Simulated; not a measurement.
# How long does CCSDT(Q) take for SiSO?

SiSO has 3 atoms, and is taken here as neutral and with spin multiplicity 1. A run at the CCSDT(Q)/cc-pVDZ level (50 basis functions) took 32 s, on 1 thread of an AMD EPYC. Every run below took under a minute.

Neighbour distances: Si–S 1.92 Å, Si–O 1.51 Å. Single points, computed with an electronic-structure code. Hardware for each run: 1 thread of an AMD EPYC.

| Method | Basis | Energy (hartree) | Correlation energy (hartree) | HOMO–LUMO gap (eV) | Wall time | Notes |
| --- | --- | --- | --- | --- | --- | --- |
| PBE | cc-pVDZ (50 functions) | −762.54003 | – | 3.97 | 1.8 s |  |
| revPBE | cc-pVDZ (50 functions) | −762.77828 | – | – | 1.8 s |  |
| r²SCAN | cc-pVDZ (50 functions) | −762.84233 | – | – | 3.4 s |  |
| HF | 6-31G (35 functions) | −761.16011 | – | 11.68 | 0.83 s |  |
| B3LYP | cc-pVDZ (50 functions) | −762.95903 | – | – | 2.6 s |  |
| PBE0 | cc-pVDZ (50 functions) | −762.58617 | – | 6.13 | 2.7 s |  |
| ωB97M-V | cc-pVDZ (50 functions) | −762.87536 | – | 10.27 | 8.5 s |  |
| B2PLYP | cc-pVDZ (50 functions) | −762.60999 | – | – | 3.2 s | 11 frozen orbitals |
| RPA@PBE | cc-pVDZ (50 functions) | −761.91890 | −0.61838 | – | 3.1 s | 11 frozen orbitals |
| MRCISD+Q(12,8) | 6-31G (35 functions) | −761.41546 | – | – | 14 s | frozen core |
| CCSD(T) | cc-pVDZ (50 functions) | −761.76558 | −0.42846 | – | 1.8 s | 11 frozen orbitals |
| BCCD(T) | cc-pVDZ (50 functions) | −761.76599 | −0.42886 | – | 2.1 s | 11 frozen orbitals |
| CCSDT(Q) | cc-pVDZ (50 functions) | −761.76899 | −0.43186 | – | 32 s | 11 frozen orbitals |

On like hardware and at like settings, RPA@PBE/cc-pVDZ took about 1.8 times as long as PBE/cc-pVDZ, CCSD(T)/cc-pVDZ about as long and CCSDT(Q)/cc-pVDZ about 18 times. No ratio to PBE/cc-pVDZ is drawn for MRCISD+Q(12,8)/6-31G, since the runs differ in settings. CCSDT(Q)/cc-pVDZ lies 3.41 millihartree below CCSD(T)/cc-pVDZ.

The CCSDT(Q)/cc-pVDZ run was launched with `dft run in.yaml --threads 1 --pin off --events-out ev --progress --plain --max-ram 2393MiB`.

Times are wall-clock times, each measured once on a shared host, where other jobs can slow it. The program was a development build of December 2026, and later builds may differ in speed. Unless noted, its times include a search for a lower state from other starts. The results hold for the settings shown, and need not be converged.
